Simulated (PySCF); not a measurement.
# How long does PBE0 take for C7H13P?

C7H13P (SMILES CC1=C(C)CP(C)C1) has 21 atoms, and is taken here as neutral and with spin multiplicity 1. An NMR calculation at the PBE0/pcSseg-1 level (208 basis functions) finished in 36 s in PySCF, on 1 thread of an Arm Neoverse V2. Every run below took under a minute.

Neighbour distances: C–P 1.85 to 1.87 Å, C–C 1.35 to 1.51 Å, C–H 1.10 to 1.11 Å. NMR calculations, run with PySCF 2.14.0 (with in-house routines). Settings: pcSseg-1 (208 functions); density fitting. Each run used 1 thread of an Arm Neoverse V2.
- PBE: 46 s; mean C shielding 120.3 ppm, mean H shielding 29.50 ppm, HOMO–LUMO gap 4.91 eV
- PBE0 (continuum solvent, water): 36 s; mean C shielding 125.9 ppm, mean H shielding 29.51 ppm, HOMO–LUMO gap 7.13 eV

No ratio is drawn from the two times, since the runs differ in settings.

Each time is the wall time of a single run on a shared host, where other jobs can slow it. The results hold for the settings shown, and need not be converged.
